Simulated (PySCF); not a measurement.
# How long does PBE0 take for C2H4F2NO?

C2H4F2NO (SMILES NC([O-])C(F)F) has 10 atoms, and is taken here with a charge of −1 and with spin multiplicity 1. An NMR calculation at the PBE0/pcSseg-1 level (122 basis functions) took 7.1 s in PySCF, on 1 thread of an Arm Neoverse V1. Every run below took under ten seconds.

Neighbour distances include: C–F 1.37 to 1.38 Å, C–O 1.31 Å, C–N 1.50 Å, C–C 1.54 Å. NMR calculation, run with PySCF 2.14.0 (with in-house routines). Settings: pcSseg-1 (122 functions); density fitting. PBE0 took 7.1 s on 1 thread of an Arm Neoverse V1. Result: mean C shielding 73.5 ppm, mean H shielding 29.20 ppm, HOMO–LUMO gap 6.35 eV.

The geometry is the same as above. Single point, run with PySCF 2.14.0 (with in-house routines). Settings: ma-def2-TZVP (234 functions); density fitting; continuum solvent, dichloromethane. ωB97X-D3(BJ) took 9.8 s on 1 thread of an Arm Neoverse V1. Result: energy −408.64447 hartree, HOMO–LUMO gap 9.44 eV.

Each time is the wall time of a single run on a shared host, where other jobs can slow it. Results belong to these settings; their convergence is not shown here.
